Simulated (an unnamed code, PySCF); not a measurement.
# What PBE cost for B2F4

B2F4 has 6 atoms, and is taken here with a charge of +1 and with spin multiplicity 2.

Neighbour distances: B–F 1.32 Å, B–B 1.72 Å. Single points, run with the unnamed code. Settings: unrestricted; no search from other starts. Hardware for each run: 4 threads of an Arm Neoverse V1.
- PBE-D4 (def2-TZVP, 186 functions; started from an earlier run): 1.9 s; energy −448.60281 hartree
- r²SCAN-D4 (def2-TZVP, 186 functions; started from an earlier run): 4.2 s; energy −448.85363 hartree
- PBE0-D4 (def2-TZVP, 186 functions; started from an earlier run): 2.5 s; energy −448.58630 hartree
- RPA@PBE0 (6-31G, 54 functions; 6 frozen orbitals): 0.95 s; energy −447.48579 hartree, correlation energy −0.81322 hartree

No ratio to PBE-D4/def2-TZVP is drawn for r²SCAN-D4/def2-TZVP, PBE0-D4/def2-TZVP or RPA@PBE0/6-31G, because of different settings or a start from an earlier run.

Neighbour distances: B–F 1.32 Å, B–B 1.72 Å. Single points, run with PySCF 2.14.0. Settings: 6-31G* (84 functions); unrestricted. Each run used 1 thread of an Arm Neoverse V1.
- B3LYP: energy −448.81933 hartree
- B2PLYP (6 frozen orbitals): energy −448.46114 hartree

On like hardware and at like settings, B2PLYP took about as long as B3LYP.

The B2PLYP/6-31G* run was launched with `OMP_NUM_THREADS=1 python run.py`.

Each time is the wall time of a single run on a host shared with other jobs, which makes it rough. The times of the unnamed code are those of a development build of December 2026. Results belong to these settings; their convergence is not shown here.
